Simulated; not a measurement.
Timings for C2H6Sn: PBE, PBE0 and more

C2H6Sn has 9 atoms, and is taken here with a charge of +1 and with spin multiplicity 2. A run at the PBE0-D4/def2-TZVP level (148 basis functions) took 4.7 s, on 4 threads of an Arm Neoverse V1, building on an earlier run. Every run below took under ten seconds.

Neighbour distances: Sn–C 2.13 Å, C–C 1.33 Å, Sn–H 1.71 Å, C–H 1.09 Å. Single points, computed with an electronic-structure code. Settings: def2-TZVP (148 functions); unrestricted; no search from other starts; core potential; started from an earlier run. Each run used 4 threads of an Arm Neoverse V1.

Method     Energy (hartree)  Wall time
PBE-D4     −293.61150        2.2 s
r²SCAN-D4  −293.75582        4.5 s
PBE0-D4    −293.62933        4.7 s

No ratio to PBE-D4 is drawn for r²SCAN-D4 or PBE0-D4, because of a start from an earlier run.

The PBE0-D4 run was launched with:
    dft run in.yaml --threads 4 --pin off --events-out ev --progress --plain --max-ram 3916MiB

Times are wall-clock times, each measured once on a host shared with other jobs, which makes it rough. The times of the program are those of a development build of December 2026. The results hold for the settings shown, and need not be converged.
